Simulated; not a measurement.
# How long does CCSD(T) take for GeSiH2Br2?

GeSiH2Br2 (SMILES Br[SiH2][Ge][Br]) has 6 atoms, and is taken here as neutral and with spin multiplicity 1. A run at the CCSD(T)/def2-SVP level (124 basis functions) finished in 27 s, on 2 threads of an Arm Neoverse V1. Every run below took under a minute.

Neighbour distances: Ge–Br 2.40 Å, Si–Br 2.29 Å, Ge–Si 2.52 Å, Si–H 1.50 Å. Single points, computed with an electronic-structure code. Hardware for each run: 2 threads of an Arm Neoverse V1.
- PBE0 (def2-TZVPD, 229 functions; also forces): 18 s; energy −7515.11602 hartree, HOMO–LUMO gap 3.20 eV, dipole 1.09 D
- MP2 (def2-TZVPP, 214 functions; 32 frozen orbitals): 11 s; energy −7511.27604 hartree, correlation energy −0.88941 hartree
- CCSD(T) (def2-SVP, 124 functions; 32 frozen orbitals): 27 s; energy −7510.18495 hartree, correlation energy −0.79983 hartree

No ratio to PBE0/def2-TZVPD is drawn for MP2/def2-TZVPP or CCSD(T)/def2-SVP, since the runs differ in settings.

Another geometry was used too. Neighbour distances: Ge–Br 2.35 Å, Si–Br 2.27 Å, Ge–Si 2.47 Å, Si–H 1.47 Å. Single point, run with an electronic-structure code. Settings: def2-SVP (124 functions); no search from other starts. r²SCAN-D4 took 2.9 s on 2 threads of an Arm Neoverse V1. Result: energy −7515.05613 hartree.

The CCSD(T)/def2-SVP run was launched with `dft run input.yaml --threads 2 --pin off --max-ram 4350MiB --events-out events.jsonl --progress --plain --runs-dir runs`.

Each time is the wall time of a single run on a shared host, where other jobs can slow it. The program was a development build of December 2026, and later builds may differ in speed. Unless noted, its times include a search for a lower state from other starts. Results belong to these settings; their convergence is not shown here.
